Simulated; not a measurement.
# Li4Si4: results and run times by method

Li4Si4 has 8 atoms, and is taken here with a charge of −1 and with spin multiplicity 2. A run at the CCSD(T)/def2-SVPD level (144 basis functions) finished in 51 s, on 4 threads of an Arm Neoverse V2, building on an earlier run. Every run below took under a minute.

Neighbour distances: Si–Si 2.37 to 2.63 Å, Li–Si 2.44 to 2.89 Å, Li–Li 2.91 to 2.98 Å. Single points, run with an electronic-structure code. Settings: unrestricted; no search from other starts. Each one ran with 4 threads of an Arm Neoverse V2.

| Method | Basis | Energy (hartree) | Correlation energy (hartree) | Wall time | Notes |
| --- | --- | --- | --- | --- | --- |
| PBE-D4 | def2-TZVPD (240 functions) | −1187.53350 | – | 8.0 s | started from an earlier run; also forces |
| r²SCAN-D4 | def2-TZVPD (240 functions) | −1188.06532 | – | 39 s | started from an earlier run |
| HF | STO-3G (56 functions) | −1171.82521 | – | 0.45 s |  |
| B3LYP-D4 | def2-TZVPD (240 functions) | −1188.26759 | – | 14 s | started from an earlier run |
| PBE0-D4 | def2-TZVPD (240 functions) | −1187.63688 | – | 13 s | started from an earlier run |
| ωB97M-V | def2-TZVPD (240 functions) | −1188.04863 | – | 49 s | started from an earlier run |
| MP2 | def2-TZVPD (240 functions) | −1186.22306 | −0.67119 | 9.5 s | 20 frozen orbitals; started from an earlier run |
| CCSD(T) | def2-SVPD (144 functions) | −1185.68877 | −0.54414 | 51 s | 20 frozen orbitals; started from an earlier run |

No ratio to PBE-D4/def2-TZVPD is drawn for the higher levels, since the runs differ in settings. The highest filled level lies above zero in at least one run, where the extra charge is then held only by the finite basis. ⟨S²⟩ of the unrestricted determinant reaches 1.15, against 0.75 for a pure spin state. The T1 diagnostic reaches 0.053, so coupled cluster is less dependable here than usual.

The CCSD(T)/def2-SVPD run was launched with `dft run in.yaml --threads 4 --pin off --events-out ev --progress --plain --max-ram 4787MiB`.

Times are wall-clock times, each measured once on a host shared with other jobs, which makes it rough. The program was a development build of December 2026, and later builds may differ in speed. The results hold for the settings shown, and need not be converged.
